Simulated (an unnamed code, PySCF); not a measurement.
# The cost of calculations on C7H14O

C7H14O (SMILES CC1CCCC(O)C1) has 22 atoms, and is taken here as neutral and with spin multiplicity 1. A run at the CCSD(T)/def2-TZVPP level (444 basis functions) took 39 s in the unnamed code, on one NVIDIA H100 GPU and 2 threads of an AMD EPYC 7R13 (Zen 3).

Neighbour distances: C–O 1.42 Å, C–C 1.52 to 1.53 Å, O–H 0.96 Å, C–H 1.09 to 1.10 Å. Single points, run with the unnamed code. Hardware for each run: one NVIDIA H100 GPU and 2 threads of an AMD EPYC 7R13 (Zen 3).

| Method | Basis | Energy (hartree) | Correlation energy (hartree) | HOMO–LUMO gap (eV) | Dipole (D) | Wall time | Notes |
| --- | --- | --- | --- | --- | --- | --- | --- |
| LDA | def2-TZVPP (444 functions) | −347.41538 | – | 5.97 | – | 2.9 s |  |
| BLYP-D4 | def2-TZVPP (444 functions) | −350.39959 | – | 5.96 | – | 2.8 s |  |
| B97M-V | def2-TZVPP (444 functions) | −350.53460 | – | 6.68 | – | 3.8 s |  |
| r²SCAN-D4 | def2-TZVPP (444 functions) | −350.34068 | – | 6.97 | 1.71 | 4.3 s | also forces |
| HSE06-D4 | def2-TZVPP (444 functions) | −350.12218 | – | 7.67 | – | 3.2 s |  |
| PBE0-D4 | def2-TZVPP (444 functions) | −350.14433 | – | 8.45 | – | 2.4 s |  |
| r²SCANh-D4 | def2-TZVPP (444 functions) | −350.32869 | – | 7.82 | – | 3.2 s |  |
| B2PLYP | def2-TZVPP (444 functions) | −350.22850 | – | – | – | 4.0 s | 8 frozen orbitals |
| MP2 | def2-QZVPP (876 functions) | −349.79282 | −1.54656 | – | – | 17 s | 8 frozen orbitals |
| RPA@PBE | def2-TZVPP (444 functions) | −350.53164 | −2.37863 | – | – | 5.5 s | 8 frozen orbitals |
| CCSD(T) | def2-TZVPP (444 functions) | −349.81180 | −1.58149 | – | – | 39 s | 8 frozen orbitals |

No ratio to LDA/def2-TZVPP is drawn for the higher levels, because of different settings or a GPU on a shared host.

Neighbour distances: C–O 1.42 Å, C–C 1.52 to 1.53 Å, O–H 0.96 Å, C–H 1.09 to 1.10 Å. Single points, run with PySCF 2.14.0. Settings: def2-SVP (182 functions). Each run used 1 thread of an Intel Xeon at 2.7 GHz.

| Method | Energy (hartree) | HOMO–LUMO gap (eV) | Dipole (D) | Notes |
| --- | --- | --- | --- | --- |
| PBE | −349.68268 | 6.27 | 1.59 |  |
| ωB97X | −350.07416 | 13.41 | 1.74 |  |
| B2PLYP | −349.75367 | – | – | 8 frozen orbitals |

The CCSD(T)/def2-TZVPP run was launched with `dft run in.yaml --threads 2 --pin off --events-out ev --progress --plain --max-ram 22528MiB --backend cuda --devices 0, --max-vram 18GiB`.

Times are wall-clock times, each measured once on a host shared with other jobs, which makes it rough. Other jobs may have used the GPU too. The times of the unnamed code are those of a development build of December 2026. Unless noted, its times include a search for a lower state from other starts. The results hold for the settings shown, and need not be converged.
